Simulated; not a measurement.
# CH6InO at 2 levels of theory: results, times and hardware

CH6InO has 9 atoms, and is taken here with a charge of −1 and with spin multiplicity 1. A run at the r²SCAN-D4/def2-SVPD level (123 basis functions) took 2.1 s, on 2 threads of an Arm Neoverse V1. Every run below took under ten seconds.

Neighbour distances: In–O 2.14 Å, C–O 1.37 Å, C–H 1.11 Å. No bond of normal length joins CH3InO, H, H and H, which come within 0.87 Å. Single points, run with an electronic-structure code. Each run used 2 threads of an Arm Neoverse V1.

| Method | Basis | Energy (hartree) | Wall time | Notes |
| --- | --- | --- | --- | --- |
| r²SCAN-D4 | def2-SVPD (123 functions) | −306.95476 | 2.1 s | no search from other starts; core potential |
| HF | STO-3G (43 functions) | −5797.22301 | 0.32 s |  |

No ratio is drawn from the two times, since the runs differ in settings.

The r²SCAN-D4/def2-SVPD run was launched with `dft run input.yaml --threads 2 --pin off --max-ram 4350MiB --events-out events.jsonl --progress --plain --runs-dir runs`.

Each time is the wall time of a single run on a host shared with other jobs, which makes it rough. The times of the program are those of a development build of December 2026. Unless noted, its times include a search for a lower state from other starts. The results hold for the settings shown, and need not be converged.
